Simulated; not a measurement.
# The cost of calculations on Cu6SnO

The system is a crystal of composition Cu6SnO. A run at the r²SCAN level (8 atoms, 8×8×8 k mesh) finished in 33 s, on 1 thread of an Intel Xeon Platinum 8488C (Sapphire Rapids). Every run below took under a minute.

Cell: 8 atoms, space group F-43m, edges of 5.491 Å, angles of 60°, 14.64 Å³ per atom. Single points with forces and stress, computed with an electronic-structure code. Settings: no spin polarisation. Hardware for each run: 1 thread of an Intel Xeon Platinum 8488C (Sapphire Rapids).
- PBE (plane waves to 420 eV with PAW; 6×6×6 mesh): 8.3 s; no gap, pressure 0.0 GPa, largest force 0.013 eV/Å
- r²SCAN (plane waves to 500 eV with PAW; 8×8×8 mesh): 33 s; no gap, pressure −4.2 GPa, largest force 0.028 eV/Å

No ratio is drawn from the two times, since the runs differ in settings.

The r²SCAN run was launched with `dft run input.yaml --threads 1 --pin off --max-ram 2560MiB --backend cpu --events-out ev --progress --plain --runs-dir out`.

Times are wall-clock times, each measured once on a host shared with other jobs, which makes it rough. The program was a development build of December 2026, and later builds may differ in speed. Results belong to these settings; their convergence is not shown here.
